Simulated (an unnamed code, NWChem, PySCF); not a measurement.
Timings for PH2: PBE, CCSDT(Q) and more

PH2 (SMILES [PH2-]) has 3 atoms, and is taken here with a charge of −1 and with spin multiplicity 1. A run at the CCSDT(Q)/aug-cc-pVTZ level (96 basis functions) took 5.0 s in the unnamed code, on one NVIDIA H100 GPU and 2 threads of an AMD EPYC 7R13 (Zen 3).

Neighbour distances: P–H 1.35 Å. Single points, computed with the unnamed code.

Method         Basis                       Energy (hartree)  Correlation energy (hartree)  Wall time  Hardware                                        Notes
PBE            3-21G (17 functions)        −340.58562        –                             0.50 s     1 thread, Arm Neoverse V1
revPBE         3-21G (17 functions)        −340.68730        –                             0.50 s     1 thread, Arm Neoverse V1
r²SCAN         3-21G (17 functions)        −340.71066        –                             1.4 s      1 thread, Arm Neoverse V1
HF             3-21G (17 functions)        −340.10087        –                             0.08 s     1 thread, Arm Neoverse V1
B3LYP          3-21G (17 functions)        −340.77888        –                             0.54 s     1 thread, Arm Neoverse V1
PBE0           3-21G (17 functions)        −340.62547        –                             0.52 s     1 thread, Arm Neoverse V1
ωB97M-V        3-21G (17 functions)        −340.72658        –                             6.3 s      1 thread, Arm Neoverse V1
B2PLYP         3-21G (17 functions)        −340.59307        –                             0.73 s     1 thread, Arm Neoverse V1                       5 frozen orbitals
MP2            3-21G (17 functions)        −340.15673        −0.05586                      0.10 s     1 thread, Arm Neoverse V1                       5 frozen orbitals
RPA@PBE        3-21G (17 functions)        −340.21183        −0.11697                      0.70 s     1 thread, Arm Neoverse V1                       5 frozen orbitals
MRCISD+Q(2,2)  cc-pVDZ (28 functions)      −342.00508        –                             1.1 s      1 thread, Intel Xeon Platinum 8375C (Ice Lake)
CCSD(T)        3-21G (17 functions)        −340.17297        −0.07211                      0.18 s     1 thread, Arm Neoverse V1                       5 frozen orbitals
CCSD(T)        def2-TZVPPD (82 functions)  −342.08162        −0.20961                      5.1 s      1 thread, Arm Neoverse N1                       5 frozen orbitals
CCSDT          3-21G (17 functions)        −340.17311        −0.07225                      0.28 s     1 thread, Arm Neoverse V1                       5 frozen orbitals
CCSDT(Q)       3-21G (17 functions)        −340.17316        −0.07229                      0.42 s     1 thread, Arm Neoverse V1                       5 frozen orbitals
CCSDTQ         3-21G (17 functions)        −340.17316        −0.07230                      1.7 s      1 thread, Arm Neoverse V1                       5 frozen orbitals
full CI        3-21G (17 functions)        −340.17317        –                             0.64 s     1 thread, Arm Neoverse V1                       5 frozen orbitals

On like hardware and at like settings, ωB97M-V/3-21G took about 4.6 times as long as r²SCAN/3-21G. No ratio to r²SCAN/3-21G is drawn for the other higher levels, because of different hardware or settings or a very short run. CCSDTQ/3-21G lies 0.19 millihartree below CCSD(T)/3-21G.

Another geometry was used too. Neighbour distances: P–H 1.44 Å. No bond of normal length joins PH and H, which come within 2.72 Å. The geometry need not be a minimum. Single points, computed with the unnamed code. Settings: aug-cc-pVTZ (96 functions).

Method          Energy (hartree)  Correlation energy (hartree)  Wall time  Hardware                                            Notes
PBE             −342.29974        –                             6.0 s      1 thread, AMD EPYC 7R13 (Zen 3)                     unrestricted
SC-NEVPT2(2,2)  −341.97091        –                             4.1 s      1 × NVIDIA H100 + 2 threads, AMD EPYC 7R13 (Zen 3)  frozen core
CCSD(T)         −341.99841        −0.19796                      16 s       1 × NVIDIA H100 + 2 threads, AMD EPYC 7R13 (Zen 3)  5 frozen orbitals; unrestricted
CCSDT(Q)        −342.00516        −0.23214                      5.0 s      1 × NVIDIA H100 + 2 threads, AMD EPYC 7R13 (Zen 3)  5 frozen orbitals

No ratio to PBE is drawn for SC-NEVPT2(2,2), CCSD(T) or CCSDT(Q), since the runs differ in hardware or settings. The highest filled level lies above zero in at least one run, where the extra charge is then held only by the finite basis. ⟨S²⟩ of the unrestricted determinant reaches 0.84, against 0.00 for a pure spin state. The T1 diagnostic reaches 0.080, so coupled cluster is less dependable here than usual. A busy host probably lengthened the run of SC-NEVPT2(2,2).

Neighbour distances: P–H 1.35 Å. Single points, computed with PySCF 2.14.0. Settings: SBKJC (12 functions); core potential. Each run used 1 thread of an Intel Xeon Platinum 8488C (Sapphire Rapids).

Method   Energy (hartree)  Correlation energy (hartree)  HOMO–LUMO gap (eV)
PBE      −7.65510          –                             4.87
r²SCAN   −7.66082          –                             5.47
B3LYP    −7.66634          –                             6.25
B2PLYP   −7.58378          –                             –
MP2      −7.47718          −0.04838                      –
CISD     −7.49012          −0.06132                      –
CCSD(T)  −7.49241          −0.06362                      –
CCSDTQ   −7.49260          −0.06380                      –

No ratio to PBE is drawn for the higher levels, because of a very short run. The highest filled level lies above zero in at least one run, where the extra charge is then held only by the finite basis.

The geometry is the same as just above. Single points, run with NWChem 7.3.0.

Method   Basis                    Energy (hartree)  Correlation energy (hartree)  HOMO–LUMO gap (eV)  Notes
BLYP     def2-SVP (28 functions)  −342.38402        –                             4.37                also forces
r²SCAN   6-311+G**                −342.51527        –                             –                   also forces
HF       def2-SVP (28 functions)  −341.73317        –                             12.36               also forces
PBE0     def2-SVP (28 functions)  −342.26840        –                             6.49                also forces
PBE0-DH  pc-1 (28 functions)      −342.51733        –                             –                   5 frozen orbitals
MP2      pcseg-1 (28 functions)   −341.95570        −0.12178                      –                   5 frozen orbitals; also forces

With matching settings and hardware, PBE0/def2-SVP took about as long as BLYP/def2-SVP. No ratio to BLYP/def2-SVP is drawn for r²SCAN/6-311+G**, PBE0-DH/pc-1 or MP2/pcseg-1, since the runs differ in hardware or settings. The highest filled level lies above zero in at least one run, where the extra charge is then held only by the finite basis.

The CCSDT(Q)/aug-cc-pVTZ run was launched with:
    dft run in.yaml --threads 2 --pin off --events-out ev --progress --plain --max-ram 16896MiB --backend cuda --devices 0, --max-vram 18GiB

Times are wall-clock times, each measured once on a host shared with other jobs, which makes it rough. Other jobs may have used the GPU too. The unnamed code was a development build of December 2026, and later builds may differ in speed. Unless noted, its times include a search for a lower state from other starts. Results belong to these settings; their convergence is not shown here.
